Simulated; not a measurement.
# The cost of calculations on RuSe2

The system is a crystal of composition RuSe2. A run at the PBE0 level (12 atoms, 4×4×4 k mesh) took 3.4 min, on 4 threads of an Intel Xeon Platinum 8488C (Sapphire Rapids). Every run below took under five minutes.

Starting cell: 12 atoms, space group Pa-3, edges of 5.972 Å, angles of 90°, 17.75 Å³ per atom. Relaxations of cell and atoms, run with an electronic-structure code. Settings: no spin polarisation.
- PBE (plane waves to 420 eV with PAW; 6×6×6 mesh): 2.7 min on 1 thread of an Arm Neoverse V1; relaxed volume 17.98 Å³/atom, gap 0.30 eV
- PBEsol (plane waves to 420 eV with PAW; 4×4×4 mesh): 17 s on 4 threads of an Arm Neoverse V2; relaxed volume 17.26 Å³/atom, gap 0.20 eV
- r²SCAN (plane waves to 500 eV with PAW; 6×6×6 mesh): 3.8 min on 1 thread of an Arm Neoverse V1; relaxed volume 17.73 Å³/atom, gap 0.54 eV

No ratio to PBE is drawn for r²SCAN, since the runs differ in settings.

Another cell: 12 atoms, space group Pa-3, edges of 5.971 Å, angles of 90°, 17.74 Å³ per atom. Single point with forces, stress, DOS, Bader charges, populations and fields on a grid, computed with an electronic-structure code. Settings: plane waves to 420 eV with PAW (an earlier set); a 4×4×4 k mesh; no spin polarisation. PBE0 took 3.4 min on 4 threads of an Intel Xeon Platinum 8488C (Sapphire Rapids). Result: gap 2.00 eV, pressure −3.0 GPa, largest force 0.390 eV/Å.

The PBE0 run was launched with `dft run input.yaml --threads 4 --pin off --max-ram 10240MiB --backend cpu --events-out ev --progress --plain --runs-dir out`.

Times are wall-clock times, each measured once on a shared host, where other jobs can slow it. The program was a development build of December 2026, and later builds may differ in speed. Gaps are read on the k mesh, which can miss the band edges. The results hold for the settings shown, and need not be converged.
